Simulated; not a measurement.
# CoF at 12 levels of theory: results, times and hardware

CoF has 2 atoms, and is taken here as neutral and with spin multiplicity 5, which need not be its ground state. A run at the CCSD(T)/def2-QZVPP level (157 basis functions) took 29 s, on one NVIDIA H100 GPU and 2 threads of an AMD EPYC 7R13 (Zen 3). Every run below took under five minutes.

Neighbour distances: Co–F 1.78 Å. Single points, run with an electronic-structure code. Settings: unrestricted.

| Method | Basis | Energy (hartree) | Correlation energy (hartree) | Wall time | Hardware | Notes |
| --- | --- | --- | --- | --- | --- | --- |
| BLYP | def2-QZVPP (157 functions) | −1482.75676 | – | 15 s | 1 × NVIDIA H100 + 2 threads, AMD EPYC 7R13 (Zen 3) |  |
| PBE | def2-QZVPP (157 functions) | −1482.34899 | – | 21 s | 1 × NVIDIA H100 + 2 threads, AMD EPYC 7R13 (Zen 3) |  |
| B97M-V | def2-QZVPP (157 functions) | −1482.34824 | – | 8.5 s | 1 × NVIDIA H100 + 2 threads, AMD EPYC 7R13 (Zen 3) |  |
| r²SCAN | def2-QZVPP (157 functions) | −1482.63042 | – | 14 s | 1 × NVIDIA H100 + 2 threads, AMD EPYC 7R13 (Zen 3) |  |
| HF | def2-QZVPP (157 functions) | −1480.95569 | – | 28 s | 1 thread, AMD EPYC 7R13 (Zen 3) |  |
| B3LYP | def2-QZVPP (157 functions) | −1482.72553 | – | 9.5 s | 1 × NVIDIA H100 + 2 threads, AMD EPYC 7R13 (Zen 3) |  |
| PBE0 | def2-QZVPP (157 functions) | −1482.36014 | – | 13 s | 1 × NVIDIA H100 + 2 threads, AMD EPYC 7R13 (Zen 3) |  |
| ωB97M-V | def2-QZVPP (157 functions) | −1482.57691 | – | 13 s | 1 × NVIDIA H100 + 2 threads, AMD EPYC 7R13 (Zen 3) |  |
| B2PLYP | def2-QZVPP (157 functions) | −1482.36267 | – | 8.0 s | 1 × NVIDIA H100 + 2 threads, AMD EPYC 7R13 (Zen 3) | 10 frozen orbitals |
| RPA@PBE | def2-SVP (45 functions) | −1481.07088 | −0.55211 | 16 s | 1 thread, Arm Neoverse V2 | 10 frozen orbitals |
| CCSD(T) | def2-QZVPP (157 functions) | −1481.50172 | −0.54602 | 29 s | 1 × NVIDIA H100 + 2 threads, AMD EPYC 7R13 (Zen 3) | 10 frozen orbitals |
| CCSDT(Q) | def2-SVP (45 functions) | −1480.93831 | −0.34069 | 62 s | 1 thread, Arm Neoverse V2 | 10 frozen orbitals |

No ratio to PBE/def2-QZVPP is drawn for the higher levels, because of different hardware or settings or searches for a lower state.

The CCSD(T)/def2-QZVPP run was launched with `dft run in.yaml --threads 2 --pin off --events-out ev --progress --plain --max-ram 24576MiB --backend cuda --devices 0, --max-vram 18GiB`.

Times are wall-clock times, each measured once on a shared host, where other jobs can slow it. Other jobs may have used the GPU too. The program was a development build of December 2026, and later builds may differ in speed. Unless noted, its times include a search for a lower state from other starts. The results hold for the settings shown, and need not be converged.
